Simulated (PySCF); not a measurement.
C4H3AlN2 at 5 levels of theory: results, times and hardware

C4H3AlN2 (SMILES C#[N+][AlH2-][C]#CC#N) has 10 atoms, and is taken here as neutral and with spin multiplicity 1. An NMR calculation at the PBE0/pcSseg-1 level (141 basis functions) finished in 17 s in PySCF, on 1 thread of an Arm Neoverse N1. Every run below took under a minute.

Neighbour distances include: Al–N 2.05 Å, Al–C 1.96 Å, C–N 1.15 to 1.16 Å, C–C 1.23 to 1.37 Å. NMR calculations, computed with PySCF 2.14.0 (with in-house routines). Settings: pcSseg-1 (141 functions); density fitting. Each run used 1 thread of an Arm Neoverse N1.

Method    Mean C shielding (ppm)  Mean H shielding (ppm)  HOMO–LUMO gap (eV)  Wall time
OPBE      86.5                    27.24                   3.55                23 s
PBE       77.9                    27.14                   3.47                24 s
PBE0      78.6                    27.30                   5.67                17 s
WP04      72.9                    28.21                   4.50                17 s
mPW1PW91  78.0                    27.38                   5.68                17 s

On like hardware and at like settings, PBE0 took about 0.72 times as long as PBE. A ratio under one can come from fewer iterations or a quieter host.

Each time is the wall time of a single run on a host shared with other jobs, which makes it rough. Results belong to these settings; their convergence is not shown here.
